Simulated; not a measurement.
# Timings for SnGe5H12: PBE, PBE0 and more

SnGe5H12 has 18 atoms, and is taken here with a charge of +1 and with spin multiplicity 2. A run at the PBE0-D4/def2-SVP level (246 basis functions) needed 66 s, on 4 threads of an Arm Neoverse V1. Every run below took under five minutes.

Neighbour distances: Sn–Ge 2.61 Å, Ge–Ge 2.43 Å, Sn–H 1.72 Å, Ge–H 1.54 Å. Single points, run with an electronic-structure code. Settings: def2-SVP (246 functions); unrestricted; no search from other starts; core potential. Each run used 4 threads of an Arm Neoverse V1.
- PBE-D4 (started from an earlier run): 20 s; energy −10603.37339 hartree
- PBE0-D4: 66 s; energy −10603.66684 hartree
- r²SCANh-D4 (started from an earlier run): 81 s; energy −10604.96774 hartree

No ratio to PBE-D4 is drawn for PBE0-D4 or r²SCANh-D4, because of different settings or a start from an earlier run.

The PBE0-D4 run was launched with `dft run in.yaml --threads 4 --pin off --events-out ev --progress --plain --max-ram 6963MiB`.

Each time is the wall time of a single run on a shared host, where other jobs can slow it. The program was a development build of December 2026, and later builds may differ in speed. The results hold for the settings shown, and need not be converged.
